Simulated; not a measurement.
# The cost of calculations on SrAuBi

The system is a crystal of composition SrAuBi. A run at the r²SCAN level (6 atoms, 9×9×6 k mesh) needed 4.5 min, on 1 thread of an Arm Neoverse V1. Every run below took under five minutes.

Cell: 6 atoms, space group P6_3/mmc, edges of 5.526, 5.526 and 6.637 Å, angles of 90°, 90° and 120°, 29.25 Å³ per atom. Single points with forces, stress, bands on a path, DOS, Bader charges, populations and fields on a grid, computed with an electronic-structure code. Settings: a 9×9×6 k mesh; no spin polarisation. Each one ran with 1 thread of an Arm Neoverse V1.

| Method | Basis | Gap (eV) | Pressure (GPa) | Wall time |
| --- | --- | --- | --- | --- |
| PBE | PAW, 420 eV | none | 0.0 | 2.6 min |
| PBEsol | PAW, 420 eV | none | −2.8 | 2.6 min |
| r²SCAN | PAW, 500 eV | none | −0.7 | 4.5 min |

No ratio to PBE is drawn for r²SCAN, since the runs differ in settings.

The r²SCAN run was launched with `dft run input.yaml --threads 1 --pin off --max-ram 2560MiB --backend cpu --events-out ev --progress --plain --runs-dir out`.

Times are wall-clock times, each measured once on a shared host, where other jobs can slow it. The times of the program are those of a development build of December 2026. The results hold for the settings shown, and need not be converged.
